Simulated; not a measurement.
# Ti at 3 levels of theory: results, times and hardware

The system is a periodic cell of composition Ti. A run at the r²SCAN level (36 atoms, 2×2×2 k mesh) needed 5.7 s, on 8 threads of an AMD EPYC 9R45 (Zen 5). Every run below took under ten seconds.

Cell: 36 atoms, space group P6_3/mmc, edges of 8.818, 8.818 and 9.297 Å, angles of 90°, 90° and 120°, 17.39 Å³ per atom. Single points with forces and stress, run with an electronic-structure code. Settings: a 2×2×2 k mesh; no spin polarisation.
- PBE (plane waves to 420 eV with PAW (an earlier set)): 2.8 s on 8 threads of an AMD EPYC 9R45 (Zen 5); no gap, pressure −0.1 GPa
- PBEsol (plane waves to 420 eV with PAW (an earlier set)): 2.9 s on 8 threads of an AMD EPYC 9R45 (Zen 5); no gap, pressure −4.5 GPa
- r²SCAN (plane waves to 500 eV with PAW (an earlier set)): 5.7 s on 8 threads of an AMD EPYC 9R45 (Zen 5); no gap, pressure −0.3 GPa
- r²SCAN (plane waves to 500 eV with PAW (an earlier set)): 7.4 s on one NVIDIA H100 GPU and 2 threads of an AMD EPYC 7R13 (Zen 3); no gap, pressure −0.3 GPa

No ratio to PBE is drawn for r²SCAN (CPU) or r²SCAN (GPU), since the runs differ in hardware or settings.

The r²SCAN (CPU) run was launched with `dft run input.yaml --threads 8 --pin off --max-ram 19783MiB --backend cpu --events-out ev --progress --plain --runs-dir out`.

Each time is the wall time of a single run on a shared host, where other jobs can slow it. Other jobs may have used the GPU too. The times of the program are those of a development build of December 2026. The results hold for the settings shown, and need not be converged.
